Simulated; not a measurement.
# RuAlB at 2 levels of theory: results, times and hardware

The system is a crystal of composition RuAlB. A relaxation of cell and atoms at the r²SCAN level (6 atoms, 10×8×10 k mesh) finished in 5.4 min, on 1 thread of an Intel Xeon Platinum 8488C (Sapphire Rapids). Every run below took under ten minutes.

Starting cell: 6 atoms, space group I4mm, edges of 4.144, 4.144 and 4.342 Å, angles of 90°, 118.5° and 90°, 10.92 Å³ per atom. Relaxation of cell and atoms, run with an electronic-structure code. Settings: plane waves to 500 eV with PAW; a 10×8×10 k mesh; no spin polarisation. r²SCAN took 5.4 min on 1 thread of an Intel Xeon Platinum 8488C (Sapphire Rapids). Result: relaxed volume 11.13 Å³/atom, no gap.

Starting cell: 6 atoms, space group I4mm, edges of 4.168, 4.168 and 4.361 Å, angles of 90°, 118.5° and 90°, 11.09 Å³ per atom. Relaxation of cell and atoms, computed with an electronic-structure code. Settings: plane waves to 420 eV with PAW; a 10×8×10 k mesh; no spin polarisation. PBE took 5.0 min on 1 thread of an Arm Neoverse V1. Result: relaxed volume 11.33 Å³/atom, no gap.

The r²SCAN run was launched with `dft run input.yaml --threads 1 --pin off --max-ram 2560MiB --backend cpu --events-out ev --progress --plain --runs-dir out`.

Times are wall-clock times, each measured once on a shared host, where other jobs can slow it. The program was a development build of December 2026, and later builds may differ in speed. Results belong to these settings; their convergence is not shown here.
